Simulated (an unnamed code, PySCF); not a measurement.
# How long does CCSD(T) take for C6H5ClO2?

C6H5ClO2 (SMILES Cc1ccc(C(=O)Cl)o1) has 14 atoms, and is taken here as neutral and with spin multiplicity 1. A run at the CCSD(T)/def2-SVP level (155 basis functions) needed 53 s in the unnamed code, on 4 threads of an Arm Neoverse V1.

Neighbour distances: C–Cl 1.77 Å, C–O 1.19 to 1.35 Å, C–C 1.38 to 1.48 Å, C–H 1.07 to 1.09 Å. TDDFT calculations with polarisability, computed with PySCF 2.14.0 (with in-house routines). Settings: density fitting. Hardware for each run: 1 thread of an Arm Neoverse V2.

| Method | Basis | Lowest singlet excitation (eV) | HOMO–LUMO gap (eV) | Notes |
| --- | --- | --- | --- | --- |
| revPBE | 6-31G (95 functions) | 4.16 | 3.57 | 1 singlet; also fields on a grid |
| PBE0 | def2-SVPD (233 functions) | 4.59 | 5.20 | 6 singlets and 2 triplets |

Another geometry was used too. Neighbour distances: C–Cl 1.83 Å, C–O 1.20 to 1.38 Å, C–C 1.39 to 1.49 Å, C–H 1.09 to 1.11 Å. Single points, run with the unnamed code. Each run used 4 threads of an Arm Neoverse V1.

| Method | Basis | Energy (hartree) | Correlation energy (hartree) | Wall time | Notes |
| --- | --- | --- | --- | --- | --- |
| MP2 | def2-TZVPP (360 functions) | −841.08481 | −1.60628 | 14 s | 13 frozen orbitals |
| CCSD(T) | def2-SVP (155 functions) | −840.26911 | −1.38419 | 53 s | 13 frozen orbitals |

No cost ratio is given, since the runs differ in settings.

Neighbour distances: C–Cl 1.77 Å, C–O 1.19 to 1.35 Å, C–C 1.38 to 1.48 Å, C–H 1.07 to 1.09 Å. Single point, run with the unnamed code. Settings: def2-SVP (155 functions); no search from other starts. r²SCAN-D4 took 2.4 s on 4 threads of an Arm Neoverse V1. Result: energy −841.63331 hartree.

The CCSD(T)/def2-SVP run was launched with `dft run input.yaml --threads 4 --pin off --max-ram 7830MiB --events-out events.jsonl --progress --plain --runs-dir runs`.

Times are wall-clock times, each measured once on a host shared with other jobs, which makes it rough. The times of the unnamed code are those of a development build of December 2026. Unless noted, its times include a search for a lower state from other starts. Results belong to these settings; their convergence is not shown here.
